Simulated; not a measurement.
# Timings for LiNbO3: PBE, HSE06 and more

The system is a periodic cell of composition LiNbO3. A run at the HSE06 level (80 atoms, 1×1×1 k mesh) took 82 s, on 8 threads of an Intel Xeon Platinum 8488C (Sapphire Rapids).

Cell: 80 atoms, space group R3c, edges of 11.101 Å, angles of 55.7°, 10.90 Å³ per atom. Single points with forces, run with an electronic-structure code. Settings: a 1×1×1 k mesh; no spin polarisation.
- PBE (plane waves to 420 eV with PAW (an earlier set)): 8.4 s on 8 threads of an Intel Xeon Platinum 8488C (Sapphire Rapids); gap 3.68 eV, largest force 0.017 eV/Å
- r²SCAN (plane waves to 500 eV with PAW (an earlier set)): 13 s on 8 threads of an Intel Xeon Platinum 8488C (Sapphire Rapids); gap 4.10 eV, largest force 0.130 eV/Å
- HSE06 (plane waves to 420 eV with PAW (an earlier set)): 82 s on 8 threads of an Intel Xeon Platinum 8488C (Sapphire Rapids); gap 5.14 eV, largest force 0.435 eV/Å
- HSE06 (plane waves to 420 eV with PAW (an earlier set)): 16 s on one NVIDIA H100 GPU and 4 threads of an AMD EPYC 7R13 (Zen 3); gap 5.14 eV, largest force 0.435 eV/Å

No ratio to PBE is drawn for r²SCAN, HSE06 (CPU) or HSE06 (GPU), since the runs differ in hardware or settings. From PBE to HSE06 (CPU) the gap goes from 3.68 to 5.14 eV.

The HSE06 (CPU) run was launched with `dft run input.yaml --threads 8 --pin off --max-ram 19783MiB --backend cpu --events-out ev --progress --plain --runs-dir out`.

Each time is the wall time of a single run on a shared host, where other jobs can slow it. Other jobs may have used the GPU too. The times of the program are those of a development build of December 2026. Gaps are read on the k mesh, which can miss the band edges. The 1×1×1 mesh is coarse, and a denser one would cost more. The results hold for the settings shown, and need not be converged.
